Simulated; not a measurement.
# CoSi11N16H at 3 levels of theory: results, times and hardware

The system is a supercell of composition CoSi11N16H with a charge of −1 per cell. A run at the r²SCAN level (29 atoms, 1×1×1 shifted k mesh) finished in 45 s, on 8 threads of an Arm Neoverse V2. Every run below took under a minute.

Cell: 29 atoms, edges of 7.663, 7.663 and 5.852 Å, angles of 90°, 90° and 120°, 10.26 Å³ per atom. Single points with forces, computed with an electronic-structure code. Settings: a 1×1×1 shifted k mesh; spin-polarised; total moment held. Each one ran with 8 threads of an Arm Neoverse V2.

| Method | Basis | Gap (eV) | Largest force (eV/Å) | Net moment (μB) | Wall time |
| --- | --- | --- | --- | --- | --- |
| LDA | PAW (an earlier set), 420 eV | 0.21 | 0.340 | 1.00 | 5.8 s |
| PBE | PAW (an earlier set), 550 eV | 0.60 | 0.022 | 1.00 | 6.0 s |
| r²SCAN | PAW (an earlier set), 500 eV | 1.41 | 0.424 | 1.00 | 45 s |

No ratio to PBE is drawn for r²SCAN, since the runs differ in settings.

The r²SCAN run was launched with `dft run input.yaml --threads 8 --pin off --max-ram 18841MiB --backend cpu --events-out ev --progress --plain --runs-dir out`.

Times are wall-clock times, each measured once on a host shared with other jobs, which makes it rough. The program was a development build of December 2026, and later builds may differ in speed. With spin, its times can include a search for a lower state. Gaps lie between the cell's highest filled and lowest empty level on the k mesh. The 1×1×1 mesh is coarse, and a denser one would cost more. Some runs may not have reached the lowest state. Results belong to these settings; their convergence is not shown here.
